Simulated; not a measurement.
# CH5NSSn: results and run times by method

CH5NSSn (SMILES N=C[S][SnH3]) has 9 atoms, and is taken here as neutral and with spin multiplicity 1. A run at the CCSD(T)/def2-TZVPP level (224 basis functions) finished in 90 s, on 4 threads of an Arm Neoverse V2. Every run below took under five minutes.

Neighbour distances include: Sn–S 2.42 Å, C–S 1.77 Å, C–N 1.26 Å, Sn–H 1.70 Å. Single points, run with an electronic-structure code. Settings: core potential. Hardware for each run: 4 threads of an Arm Neoverse V2.

| Method | Basis | Energy (hartree) | Correlation energy (hartree) | HOMO–LUMO gap (eV) | Dipole (D) | Wall time | Notes |
| --- | --- | --- | --- | --- | --- | --- | --- |
| PBE-D4 | def2-TZVPP (224 functions) | −708.10266 | – | 4.45 | 2.59 | 1.8 s | also forces |
| r²SCAN-D4 | def2-TZVPP (224 functions) | −708.38926 | – | 4.98 | 2.71 | 3.9 s | also forces |
| B3LYP-D4 | def2-TZVPP (224 functions) | −708.49576 | – | 5.90 | 2.79 | 3.2 s | also forces |
| PBE0-D4 | def2-TZVPP (224 functions) | −708.14736 | – | 6.38 | – | 2.0 s |  |
| ωB97X-V | def2-TZVPP (224 functions) | −708.27800 | – | 10.50 | – | 5.5 s |  |
| B2PLYP | def2-TZVPP (224 functions) | −707.96928 | – | – | – | 3.9 s | 11 frozen orbitals |
| MP2 | def2-QZVPP (416 functions) | −707.28012 | −1.12528 | – | – | 12 s | 11 frozen orbitals |
| CCSD(T) | def2-TZVPP (224 functions) | −707.07893 | −0.94154 | – | – | 90 s | 11 frozen orbitals |

At the same numerical settings on the same kind of machine, r²SCAN-D4/def2-TZVPP took about 2.1 times as long as PBE-D4/def2-TZVPP, and B3LYP-D4/def2-TZVPP about 1.8 times. No ratio to PBE-D4/def2-TZVPP is drawn for the other higher levels, since the runs differ in settings.

The CCSD(T)/def2-TZVPP run was launched with `dft run in.yaml --threads 4 --pin off --events-out ev --progress --plain --max-ram 10444MiB`.

Each time is the wall time of a single run on a host shared with other jobs, which makes it rough. The program was a development build of December 2026, and later builds may differ in speed. Unless noted, its times include a search for a lower state from other starts. The results hold for the settings shown, and need not be converged.
